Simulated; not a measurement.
# The cost of calculations on TiF

TiF has 2 atoms, and is taken here with a charge of +1 and with spin multiplicity 5, which need not be its ground state. A run at the CCSDT(Q)/def2-TZVPP level (95 basis functions) finished in 42 s, on one NVIDIA H100 GPU and 2 threads of an AMD EPYC 7R13 (Zen 3). Every run below took under five minutes.

Neighbour distances: Ti–F 1.74 Å. Single points, run with an electronic-structure code. Settings: unrestricted.

| Method | Basis | Energy (hartree) | Correlation energy (hartree) | Wall time | Hardware | Notes |
| --- | --- | --- | --- | --- | --- | --- |
| PBE | def2-TZVPP (95 functions) | −948.50068 | – | 17 s | 1 × NVIDIA H100 + 2 threads, AMD EPYC 7R13 (Zen 3) |  |
| B97M-V | def2-TZVPP (95 functions) | −948.58682 | – | 46 s | 1 × NVIDIA H100 + 2 threads, AMD EPYC 7R13 (Zen 3) |  |
| r²SCAN | def2-TZVPP (95 functions) | −948.76430 | – | 21 s | 1 × NVIDIA H100 + 2 threads, AMD EPYC 7R13 (Zen 3) |  |
| HF | def2-TZVPP (95 functions) | −947.53271 | – | 18 s | 1 thread, AMD EPYC 7R13 (Zen 3) |  |
| B3LYP | def2-TZVPP (95 functions) | −948.84726 | – | 7.5 s | 1 × NVIDIA H100 + 2 threads, AMD EPYC 7R13 (Zen 3) |  |
| PBE0 | def2-TZVPP (95 functions) | −948.54338 | – | 6.0 s | 1 × NVIDIA H100 + 2 threads, AMD EPYC 7R13 (Zen 3) |  |
| ωB97M-V | def2-TZVPP (95 functions) | −948.75399 | – | 23 s | 1 × NVIDIA H100 + 2 threads, AMD EPYC 7R13 (Zen 3) |  |
| B2PLYP | def2-TZVPP (95 functions) | −948.53245 | – | 17 s | 1 × NVIDIA H100 + 2 threads, AMD EPYC 7R13 (Zen 3) | 10 frozen orbitals |
| RPA@PBE | def2-TZVPP (95 functions) | −947.93049 | −0.43311 | 1.8 min | 1 × NVIDIA H100 + 2 threads, AMD EPYC 7R13 (Zen 3) | 10 frozen orbitals |
| CCSD(T) | def2-TZVPP (95 functions) | −947.77532 | −0.24260 | 40 s | 1 × NVIDIA H100 + 2 threads, AMD EPYC 7R13 (Zen 3) | 10 frozen orbitals |
| CCSD(T) | def2-QZVPP (150 functions) | −947.81894 | −0.26530 | 1.8 min | 1 × NVIDIA H100 + 2 threads, AMD EPYC 7R13 (Zen 3) | 10 frozen orbitals |
| CCSDT(Q) | def2-TZVPP (95 functions) | −947.77624 | −0.24352 | 42 s | 1 × NVIDIA H100 + 2 threads, AMD EPYC 7R13 (Zen 3) | 10 frozen orbitals |

No ratio to PBE/def2-TZVPP is drawn for the higher levels, because of different settings or searches for a lower state. CCSDT(Q)/def2-TZVPP lies 0.92 millihartree below CCSD(T)/def2-TZVPP.

The CCSDT(Q)/def2-TZVPP run was launched with `dft run in.yaml --threads 2 --pin off --events-out ev --progress --plain --max-ram 16896MiB --backend cuda --devices 0, --max-vram 18GiB`.

Each time is the wall time of a single run on a host shared with other jobs, which makes it rough. Other jobs may have used the GPU too. The program was a development build of December 2026, and later builds may differ in speed. Unless noted, its times include a search for a lower state from other starts. Results belong to these settings; their convergence is not shown here.
